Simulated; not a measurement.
# Timings for C2H5BGa: MP2 and CCSD(T)

C2H5BGa (SMILES C[B]1[CH2][Ga]1) has 9 atoms, and is taken here as neutral and with spin multiplicity 2. A run at the CCSD(T)/def2-SVP level (99 basis functions) took 22 s, on 2 threads of an Arm Neoverse V2. Every run below took under a minute.

Neighbour distances: Ga–C 2.32 Å, Ga–B 2.13 Å, B–C 1.46 to 1.56 Å, C–H 1.10 to 1.11 Å. Single points, run with an electronic-structure code. Settings: unrestricted. Each one ran with 2 threads of an Arm Neoverse V2.
- MP2 (def2-TZVPP, 211 functions; 12 frozen orbitals): 13 s; energy −2027.20309 hartree, correlation energy −0.64516 hartree
- CCSD(T) (def2-SVP, 99 functions; 12 frozen orbitals): 22 s; energy −2026.80833 hartree, correlation energy −0.61362 hartree

No cost ratio is given, since the runs differ in settings.

The CCSD(T)/def2-SVP run was launched with `dft run input.yaml --threads 2 --pin off --max-ram 4350MiB --events-out events.jsonl --progress --plain --runs-dir runs`.

Times are wall-clock times, each measured once on a shared host, where other jobs can slow it. The times of the program are those of a development build of December 2026. Unless noted, its times include a search for a lower state from other starts. The results hold for the settings shown, and need not be converged.
